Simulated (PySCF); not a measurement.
# How long does PBE0 take for C6H13Cl?

C6H13Cl (SMILES CC(C)(C)CCCl) has 20 atoms, and is taken here as neutral and with spin multiplicity 1. An NMR calculation at the PBE0/pcSseg-1 level (191 basis functions) needed 56 s in PySCF, on 1 thread of an Arm Neoverse N1. Every run below took under five minutes.

Neighbour distances: C–Cl 1.79 Å, C–C 1.52 to 1.54 Å, C–H 1.09 Å. NMR calculations with field gradients, run with PySCF 2.14.0 (with in-house routines). Settings: density fitting.

| Method | Basis | Mean C shielding (ppm) | Mean H shielding (ppm) | HOMO–LUMO gap (eV) | Wall time | Hardware | Notes |
| --- | --- | --- | --- | --- | --- | --- | --- |
| BLYP | pcSseg-1 (191 functions) | 137.7 | 30.28 | 6.51 | 1.7 min | 1 thread, Arm Neoverse N1 |  |
| revPBE | def2-SVP (167 functions) | 155.3 | 30.38 | 6.73 | 30 s | 1 thread, Intel Xeon Platinum 8488C (Sapphire Rapids) |  |
| PBE0 | pcSseg-1 (191 functions) | 149.3 | 30.26 | 8.95 | 56 s | 1 thread, Arm Neoverse N1 | also fields on a grid |

No ratio to BLYP/pcSseg-1 is drawn for PBE0/pcSseg-1, since the runs differ in settings.

Times are wall-clock times, each measured once on a host shared with other jobs, which makes it rough. The results hold for the settings shown, and need not be converged.
